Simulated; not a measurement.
# What HF and r²SCAN cost for C5H5NSe

C5H5NSe (SMILES C=Cc1ccn[se]1) has 12 atoms, and is taken here as neutral and with spin multiplicity 1. A run at the r²SCAN-D4/def2-SVP level (141 basis functions) finished in 2.7 s, on 4 threads of an Arm Neoverse V1.

Neighbour distances include: N–Se 1.77 Å, C–Se 1.87 Å, C–N 1.30 Å, C–C 1.33 to 1.44 Å. Single points, computed with an electronic-structure code. Hardware for each run: 4 threads of an Arm Neoverse V1.
- r²SCAN-D4 (def2-SVP, 141 functions; no search from other starts): 2.7 s; energy −2649.17697 hartree
- HF (STO-3G, 53 functions): 0.32 s; energy −2617.15239 hartree

No cost ratio is given, since the runs differ in settings.

The r²SCAN-D4/def2-SVP run was launched with `dft run input.yaml --threads 4 --pin off --max-ram 7830MiB --events-out events.jsonl --progress --plain --runs-dir runs`.

Times are wall-clock times, each measured once on a host shared with other jobs, which makes it rough. The times of the program are those of a development build of December 2026. Unless noted, its times include a search for a lower state from other starts. The results hold for the settings shown, and need not be converged.
